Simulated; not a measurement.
# What PBE and PBE0 cost for Cd3S4

Cd3S4 has 7 atoms, and is taken here with a charge of +1 and with spin multiplicity 2. A run at the PBE0-D4/def2-TZVP level (268 basis functions) finished in 27 s, on 4 threads of an Arm Neoverse V2.

Neighbour distances: Cd–Cd 3.20 Å, Cd–S 2.38 to 2.40 Å, S–S 2.15 Å. Single points, run with an electronic-structure code. Settings: def2-TZVP (268 functions); unrestricted; no search from other starts; core potential. Hardware for each run: 4 threads of an Arm Neoverse V2.
- BLYP-D4 (started from an earlier run): 11 s; energy −2095.92966 hartree
- PBE-D4 (started from an earlier run): 11 s; energy −2095.37540 hartree
- PBE0-D4: 27 s; energy −2095.44991 hartree

No ratio to PBE-D4 is drawn for PBE0-D4, since the runs differ in settings.

The PBE0-D4 run was launched with `dft run in.yaml --threads 4 --pin off --events-out ev --progress --plain --max-ram 4787MiB`.

Each time is the wall time of a single run on a shared host, where other jobs can slow it. The program was a development build of December 2026, and later builds may differ in speed. The results hold for the settings shown, and need not be converged.
